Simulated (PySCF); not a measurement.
# C4H7FO3S at 2 levels of theory: results, times and hardware

C4H7FO3S (SMILES C=CC(F)OS(C)(=O)=O) has 16 atoms, and is taken here as neutral and with spin multiplicity 1. An NMR calculation at the PBE0/pcSseg-1 level (195 basis functions) finished in 29 s in PySCF, on 1 thread of an Arm Neoverse V2.

Neighbour distances include: S–O 1.42 to 1.63 Å, C–S 1.79 Å, C–F 1.39 Å, C–O 1.37 Å. NMR calculations with field gradients, computed with PySCF 2.14.0 (with in-house routines). Settings: density fitting. Hardware for each run: 1 thread of an Arm Neoverse V2.

| Method | Basis | Mean C shielding (ppm) | Mean H shielding (ppm) | HOMO–LUMO gap (eV) | Wall time |
| --- | --- | --- | --- | --- | --- |
| HCTH407 | ANO-RCC-VDZP (165 functions) | 86.0 | 26.90 | 5.78 | 1.9 min |
| PBE0 | pcSseg-1 (195 functions) | 80.8 | 26.84 | 7.97 | 29 s |

No ratio is drawn from the two times, since the runs differ in settings.

Times are wall-clock times, each measured once on a host shared with other jobs, which makes it rough. Results belong to these settings; their convergence is not shown here.
